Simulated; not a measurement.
AlGeSiH6: results and run times by method

AlGeSiH6 (SMILES [AlH+][GeH2][SiH3]) has 9 atoms, and is taken here with a charge of +1 and with spin multiplicity 1. A run at the CCSD(T)/def2-TZVP level (158 basis functions) finished in 9.3 s, on 2 threads of an Intel Xeon 6975P-C (Granite Rapids). Every run below took under ten seconds.

Neighbour distances include: Ge–Si 2.52 Å, Al–Ge 2.39 Å, Ge–H 1.56 Å, Si–H 1.46 Å. Single points, computed with an electronic-structure code. Each run used 2 threads of an Intel Xeon 6975P-C (Granite Rapids).

Method     Basis                    Energy (hartree)  HOMO–LUMO gap (eV)  Wall time  Notes
r²SCAN-D4  def2-SVP (98 functions)  −2611.73207       4.01                0.88 s     no search from other starts
HF         STO-3G (42 functions)    −2579.71587       –                   0.12 s

No cost ratio is given, since the runs differ in settings.

Another geometry was used too. Neighbour distances include: Ge–Si 2.40 Å, Al–Ge 2.46 Å, Ge–H 1.54 Å, Si–H 1.49 Å. Single point, computed with an electronic-structure code. Settings: def2-TZVP (158 functions). CCSD(T) (19 frozen orbitals) took 9.3 s on 2 threads of an Intel Xeon 6975P-C (Granite Rapids). Result: energy −2609.95259 hartree, correlation energy −0.48638 hartree.

The CCSD(T)/def2-TZVP run was launched with:
    dft run input.yaml --threads 2 --pin off --max-ram 4350MiB --events-out events.jsonl --progress --plain --runs-dir runs

Each time is the wall time of a single run on a host shared with other jobs, which makes it rough. The times of the program are those of a development build of December 2026. Unless noted, its times include a search for a lower state from other starts. Results belong to these settings; their convergence is not shown here.
